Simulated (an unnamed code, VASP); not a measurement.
What PBE and r²SCAN cost for C6H24O6

The system is a disordered cell of composition C6H24O6. A relaxation of the atoms at the r²SCAN-D3(BJ) level (36 atoms, 1×1×1 k mesh) finished in 65 min in VASP, with 1 MPI rank on an Intel Xeon Platinum 8488C (Sapphire Rapids).

Starting cell: 36 atoms, edges of 7.619 Å, angles of 90°, 12.28 Å³ per atom. Relaxation of the atoms, computed with VASP 6.6.1. Settings: plane waves to 520 eV with PAW (C, H, O); a 1×1×1 k mesh; no spin polarisation. r²SCAN-D3(BJ) took 65 min with 1 MPI rank on an Intel Xeon Platinum 8488C (Sapphire Rapids). Result: gap 5.03 eV.

The time of r²SCAN-D3(BJ) includes a first step with PBE, which took 56 s.

Another structure of this composition, at the start: 36 atoms, edges of 7.380 Å, angles of 90°, 11.17 Å³ per atom. Relaxation of the atoms, run with the unnamed code. Settings: plane waves to 420 eV with PAW; a 1×1×1 k mesh; no spin polarisation; PBE-D3(BJ). Result: gap 4.74 eV.

Each step of the r²SCAN-D3(BJ) run was launched with:
    mpirun -np 1 vasp_gam > vasp.out

Each time is the wall time of a single run on a host shared with other jobs, which makes it rough. The unnamed code was a development build of December 2026. Gaps lie between the cell's highest filled and lowest empty level on the k mesh. The 1×1×1 mesh is coarse, and a denser one would cost more. The results hold for the settings shown, and need not be converged.
